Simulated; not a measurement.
What PBE and CCSDT(Q) cost for GaPNH

GaPNH has 4 atoms, and is taken here as neutral and with spin multiplicity 1. A run at the CCSDT(Q)/cc-pVDZ level (64 basis functions) finished in 25 s, on 1 thread of an Arm Neoverse V1. Every run below took under a minute.

Neighbour distances: Ga–N 1.93 Å, P–N 1.68 Å, N–H 1.02 Å. Single points, run with an electronic-structure code. Each one ran with 1 thread of an Arm Neoverse V1.

Method         Basis                   Energy (hartree)  Correlation energy (hartree)  Dipole (D)  Wall time  Notes
BLYP           cc-pVDZ (64 functions)  −2321.56170       –                             –           16 s       unrestricted
PBE            cc-pVDZ (64 functions)  −2320.98517       –                             –           16 s       unrestricted
r²SCAN         cc-pVDZ (64 functions)  −2321.42281       –                             2.11        43 s       unrestricted; also forces
HF             cc-pVDZ (64 functions)  −2318.97418       –                             –           6.0 s      unrestricted
B3LYP          cc-pVDZ (64 functions)  −2321.56597       –                             –           14 s       unrestricted
BHLYP          cc-pVDZ (64 functions)  −2321.43950       –                             –           8.5 s      unrestricted
ωB97M-V        cc-pVDZ (64 functions)  −2321.35690       –                             2.30        43 s       unrestricted; also forces
B2PLYP         cc-pVDZ (64 functions)  −2320.89616       –                             –           11 s       20 frozen orbitals; unrestricted
MP2            cc-pVDZ (64 functions)  −2319.28432       −0.33130                      –           2.2 s      15 frozen orbitals; density fitting
RPA@PBE        cc-pVDZ (64 functions)  −2319.44583       −0.51940                      –           19 s       20 frozen orbitals; unrestricted
MRCISD+Q(2,7)  STO-3G (33 functions)   −2292.31649       –                             –           4.0 s      no search from other starts
CCSD(T)        6-31G* (71 functions)   −2319.03044       −0.34699                      –           7.0 s      20 frozen orbitals; unrestricted; no search from other starts
CCSDT(Q)       cc-pVDZ (64 functions)  −2319.31509       −0.36194                      –           25 s       20 frozen orbitals

No ratio to PBE/cc-pVDZ is drawn for the higher levels, because of different settings or searches for a lower state. ⟨S²⟩ of the unrestricted determinant reaches 0.91, against 0.00 for a pure spin state.

The CCSDT(Q)/cc-pVDZ run was launched with:
    dft run in.yaml --threads 1 --pin off --events-out ev --progress --plain --max-ram 2393MiB

Each time is the wall time of a single run on a shared host, where other jobs can slow it. The times of the program are those of a development build of December 2026. Unless noted, its times include a search for a lower state from other starts. Results belong to these settings; their convergence is not shown here.
